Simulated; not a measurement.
What PBE and CCSD(T) cost for CH2F3

CH2F3 has 6 atoms, and is taken here as neutral and with spin multiplicity 2. A run at the CCSD(T)/def2-TZVPP level (152 basis functions) needed 78 s, on 4 threads of an Arm Neoverse V1. Every run below took under five minutes.

Neighbour distances: C–F 1.31 to 1.34 Å, F–H 0.92 Å, C–H 1.09 Å. No bond of normal length joins CHF2 and HF, which come within 2.01 Å. Single points, run with an electronic-structure code. Settings: unrestricted. Each run used 4 threads of an Arm Neoverse V1.

Method     Basis                       Energy (hartree)  Correlation energy (hartree)  Wall time  Notes
BLYP-D4    def2-TZVPP (152 functions)  −338.88762        –                             1.0 s
PBE-D4     def2-TZVPP (152 functions)  −338.58855        –                             1.0 s
B97M-V     def2-TZVPP (152 functions)  −338.80224        –                             4.5 s
r²SCAN-D4  def2-TZVPP (152 functions)  −338.77498        –                             2.1 s
HF         STO-3G (22 functions)       −332.57588        –                             0.10 s
B3LYP-D4   def2-TZVPP (152 functions)  −338.92562        –                             1.4 s
PBE0-D4    def2-TZVPP (152 functions)  −338.58897        –                             1.4 s
ωB97M-V    def2-TZVPP (152 functions)  −338.82290        –                             3.9 s
PBE-QIDH   def2-TZVPP (152 functions)  −338.54541        –                             1.9 s      4 frozen orbitals
MP2        def2-QZVPP (288 functions)  −338.44822        −0.99032                      6.5 s      4 frozen orbitals
RPA@PBE    def2-TZVPP (152 functions)  −338.77462        −1.38307                      2.1 s      4 frozen orbitals
CCSD(T)    def2-TZVPP (152 functions)  −338.38785        −0.94515                      78 s       4 frozen orbitals

No ratio to PBE-D4/def2-TZVPP is drawn for the higher levels, because of different settings or searches for a lower state.

The CCSD(T)/def2-TZVPP run was launched with:
    dft run in.yaml --threads 4 --pin off --events-out ev --progress --plain --max-ram 9574MiB

Times are wall-clock times, each measured once on a shared host, where other jobs can slow it. The times of the program are those of a development build of December 2026. Unless noted, its times include a search for a lower state from other starts. Results belong to these settings; their convergence is not shown here.
